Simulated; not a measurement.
# Timings for C2H4Se: PBE, CCSD(T) and more

C2H4Se (SMILES C#C.[SeH2]) has 7 atoms, and is taken here as neutral and with spin multiplicity 1. A run at the CCSD(T)/def2-TZVPPD level (199 basis functions) needed 41 s, on 4 threads of an Arm Neoverse V2. Every run below took under a minute.

Neighbour distances: C–C 1.20 Å, Se–H 1.47 Å, C–H 1.07 Å. No bond of normal length joins C2H2 and H2Se, which come within 3.28 Å. Single points, computed with an electronic-structure code. Hardware for each run: 4 threads of an Arm Neoverse V2.

| Method | Basis | Energy (hartree) | Correlation energy (hartree) | Wall time | Notes |
| --- | --- | --- | --- | --- | --- |
| PBE-D4 | def2-TZVPPD (199 functions) | −2479.64213 | – | 1.1 s |  |
| revPBE-D4 | def2-TZVPPD (199 functions) | −2479.90361 | – | 1.2 s |  |
| B97M-V | def2-TZVPPD (199 functions) | −2479.67457 | – | 4.8 s |  |
| r²SCAN-D4 | def2-TZVPPD (199 functions) | −2480.04703 | – | 2.4 s |  |
| HF | STO-3G (32 functions) | −2450.54459 | – | 0.10 s |  |
| B3LYP-D4 | def2-TZVPPD (199 functions) | −2480.16263 | – | 1.9 s |  |
| HSE06-D4 | def2-TZVPPD (199 functions) | −2479.72308 | – | 1.8 s |  |
| ωB97M-V | def2-TZVPPD (199 functions) | −2479.93412 | – | 4.4 s |  |
| B2PLYP | def2-TZVPPD (199 functions) | −2479.66389 | – | 3.2 s | 11 frozen orbitals |
| MP2 | def2-QZVPPD (356 functions) | −2478.83033 | −0.92311 | 8.5 s | 11 frozen orbitals |
| CCSD(T) | def2-TZVPPD (199 functions) | −2478.50973 | −0.65307 | 41 s | 11 frozen orbitals |

On like hardware and at like settings, ωB97M-V/def2-TZVPPD took about 4.2 times as long as PBE-D4/def2-TZVPPD, B2PLYP/def2-TZVPPD about 3.0 times and CCSD(T)/def2-TZVPPD about 39 times. No ratio to PBE-D4/def2-TZVPPD is drawn for MP2/def2-QZVPPD, since the runs differ in settings.

The CCSD(T)/def2-TZVPPD run was launched with `dft run in.yaml --threads 4 --pin off --events-out ev --progress --plain --max-ram 9574MiB`.

Times are wall-clock times, each measured once on a host shared with other jobs, which makes it rough. The times of the program are those of a development build of December 2026. Unless noted, its times include a search for a lower state from other starts. The results hold for the settings shown, and need not be converged.
